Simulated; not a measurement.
# Timings for BaHg: PBE and r²SCAN

The system is a crystal of composition BaHg. A relaxation of cell and atoms at the r²SCAN level (2 atoms, 18×18×18 k mesh) finished in 24 min, on 1 thread of a virtual AMD Turin (Zen 5).

Starting cell: 2 atoms, space group R-3m, edges of 6.329 Å, angles of 34.3°, 35.97 Å³ per atom. Relaxations of cell and atoms, computed with an electronic-structure code. Settings: an 18×18×18 k mesh; no spin polarisation.

| Method | Basis | Relaxed volume (Å³/atom) | Gap (eV) | Wall time | Hardware | Notes |
| --- | --- | --- | --- | --- | --- | --- |
| PBE | PAW, 420 eV | 44.56 | none | 13 min | 1 thread, Intel Xeon Platinum 8488C (Sapphire Rapids) |  |
| r²SCAN | PAW, 500 eV | 43.55 | none | 24 min | 1 thread, virtual AMD Turin (Zen 5) | also fields on a grid |

No cost ratio is given, since the runs differ in hardware and settings.

The r²SCAN run was launched with `dft run input.yaml --threads 1 --pin off --max-ram 3072MiB --backend cpu --events-out ev --progress --plain --runs-dir out`.

Times are wall-clock times, each measured once on a host shared with other jobs, which makes it rough. The times of the program are those of a development build of December 2026. Results belong to these settings; their convergence is not shown here.
